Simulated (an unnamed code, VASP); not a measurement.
# How long does r²SCAN take for Sc6As?

The system is a crystal of composition Sc6As. A run at the r²SCAN level (14 atoms, 6×6×6 k mesh) needed 99 s in the unnamed code, on 1 thread of an Intel Xeon at 2.7 GHz.

Starting cell: 14 atoms, space group P6_3/m, edges of 8.505, 8.505 and 4.989 Å, angles of 90°, 90° and 120°, 22.32 Å³ per atom. Relaxation of cell and atoms, computed with VASP 6.6.1. Settings: plane waves to 500 eV with PAW (As, Sc_sv); a 6×6×6 k mesh; no spin polarisation; PBE. Result: relaxed volume 22.35 Å³/atom, no gap.

Another cell: 14 atoms, space group P6_3/m, edges of 8.550, 8.550 and 4.937 Å, angles of 90°, 90° and 120°, 22.32 Å³ per atom. Single point with forces and stress, computed with the unnamed code. Settings: plane waves to 500 eV with PAW; a 6×6×6 k mesh; no spin polarisation. r²SCAN took 99 s on 1 thread of an Intel Xeon at 2.7 GHz. Result: no gap, pressure −0.1 GPa, largest force 0.079 eV/Å.

The r²SCAN run was launched with `dft run input.yaml --threads 1 --pin off --max-ram 2560MiB --backend cpu --events-out ev --progress --plain --runs-dir out`.

Each time is the wall time of a single run on a shared host, where other jobs can slow it. The unnamed code was a development build of December 2026, and later builds may differ in speed. Results belong to these settings; their convergence is not shown here.
